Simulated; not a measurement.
# Timings for AlHBrCl3: PBE and PBE0

AlHBrCl3 has 6 atoms, and is taken here as neutral and with spin multiplicity 1. A geometry optimisation at the PBE0/def2-SVP level (109 basis functions) needed 16 s, on 4 threads of an Arm Neoverse V2. Every run below took under a minute.

Neighbour distances at the start: Al–Br 2.37 Å, Al–Cl 2.07 to 2.08 Å, Cl–H 1.33 Å. No bond of normal length joins AlBrCl2 and HCl, which come within 2.75 Å. Geometry optimisation, computed with an electronic-structure code. Settings: def2-SVP (109 functions). PBE0 took 16 s on 4 threads of an Arm Neoverse V2. Result: energy −4196.32670 hartree, dipole 3.48 D.

Neighbour distances at the start: Al–Br 2.37 Å, Al–Cl 2.09 Å, Cl–H 1.34 Å. No bond of normal length joins AlBrCl2 and HCl, which come within 2.75 Å. Geometry optimisation, run with an electronic-structure code. Settings: def2-SVP (109 functions). PBE-D4 took 22 s on 2 threads of an Arm Neoverse V1. Result: energy −4196.10273 hartree, dipole 2.73 D.

The PBE0 run was launched with `dft run input.yaml --threads 4 --pin off --max-ram 5120MiB --backend cpu --events-out ev --progress --plain --runs-dir out`.

Each time is the wall time of a single run on a shared host, where other jobs can slow it. The times of the program are those of a development build of December 2026. Unless noted, its times include a search for a lower state from other starts. Results belong to these settings; their convergence is not shown here.
